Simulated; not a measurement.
# Timings for LaB12: PBE, MP2 and more

LaB12 has 13 atoms, and is taken here as neutral and with spin multiplicity 4, which need not be its ground state. A run at the MP2/def2-SVP level (200 basis functions) finished in 8.5 s, on 4 threads of an Arm Neoverse V2, building on an earlier run.

Neighbour distances: La–B 2.70 to 3.00 Å, B–B 1.54 to 1.85 Å. Single points, run with an electronic-structure code. Settings: unrestricted; no search from other starts; core potential; started from an earlier run. Hardware for each run: 4 threads of an Arm Neoverse V2.

| Method | Basis | Energy (hartree) | Correlation energy (hartree) | Wall time | Notes |
| --- | --- | --- | --- | --- | --- |
| PBE-D4 | def2-TZVP (412 functions) | −329.27350 | – | 20 s |  |
| r²SCAN-D4 | def2-TZVP (412 functions) | −329.52978 | – | 51 s |  |
| BHLYP-D4 | def2-TZVP (412 functions) | −329.39207 | – | 60 s |  |
| PBE0-D4 | def2-TZVP (412 functions) | −329.29143 | – | 47 s |  |
| r²SCAN0-D4 | def2-TZVP (412 functions) | −329.47254 | – | 78 s |  |
| MP2 | def2-SVP (200 functions) | −328.03975 | −1.25762 | 8.5 s | 12 frozen orbitals |

No ratio to PBE-D4/def2-TZVP is drawn for the higher levels, because of different settings or a start from an earlier run. ⟨S²⟩ of the unrestricted determinant reaches 4.10, against 3.75 for a pure spin state.

The MP2/def2-SVP run was launched with `dft run in.yaml --threads 4 --pin off --events-out ev --progress --plain --max-ram 6963MiB`.

Each time is the wall time of a single run on a host shared with other jobs, which makes it rough. The times of the program are those of a development build of December 2026. The results hold for the settings shown, and need not be converged.
